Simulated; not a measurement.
# Timings for C3H4ClF3: HF and r²SCAN

C3H4ClF3 (SMILES FC(F)CC(F)Cl) has 11 atoms, and is taken here as neutral and with spin multiplicity 1. A run at the r²SCAN-D4/def2-SVP level (122 basis functions) needed 2.2 s, on 2 threads of an Intel Xeon at 2.7 GHz. Every run below took under ten seconds.

Neighbour distances: C–Cl 1.79 Å, C–F 1.35 to 1.36 Å, C–C 1.52 to 1.53 Å, C–H 1.09 to 1.10 Å. Single points, run with an electronic-structure code. Hardware for each run: 2 threads of an Intel Xeon at 2.7 GHz.

| Method | Basis | Energy (hartree) | Wall time | Notes |
| --- | --- | --- | --- | --- |
| r²SCAN-D4 | def2-SVP (122 functions) | −875.76714 | 2.2 s | no search from other starts |
| HF | STO-3G (43 functions) | −863.23868 | 0.37 s |  |

No cost ratio is given, since the runs differ in settings.

The r²SCAN-D4/def2-SVP run was launched with `dft run input.yaml --threads 2 --pin off --max-ram 4350MiB --events-out events.jsonl --progress --plain --runs-dir runs`.

Each time is the wall time of a single run on a host shared with other jobs, which makes it rough. The times of the program are those of a development build of December 2026. Unless noted, its times include a search for a lower state from other starts. The results hold for the settings shown, and need not be converged.
